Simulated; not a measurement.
C10H18HfO3: results and run times by method

C10H18HfO3 has 32 atoms, and is taken here with a charge of +1 and with spin multiplicity 2. A run at the PBE0-D4/def2-SVP level (304 basis functions) finished in 32 s, on 4 threads of an Intel Xeon at 2.8 GHz, building on an earlier run. Every run below took under a minute.

Neighbour distances include: Hf–O 1.91 to 1.95 Å, Hf–C 2.57 to 2.66 Å, C–O 1.40 to 1.41 Å, C–C 1.40 to 1.55 Å. Single points, run with an electronic-structure code. Settings: def2-SVP (304 functions); unrestricted; no search from other starts; core potential; started from an earlier run. Each run used 4 threads of an Intel Xeon at 2.8 GHz.

Method   Energy (hartree)  Wall time
PBE-D4   −664.33813        12 s
PBE0-D4  −664.34762        32 s

No ratio is drawn from the two times, because of a start from an earlier run.

The PBE0-D4 run was launched with:
    dft run in.yaml --threads 4 --pin off --events-out ev --progress --plain --max-ram 6963MiB

Each time is the wall time of a single run on a shared host, where other jobs can slow it. The times of the program are those of a development build of December 2026. Results belong to these settings; their convergence is not shown here.
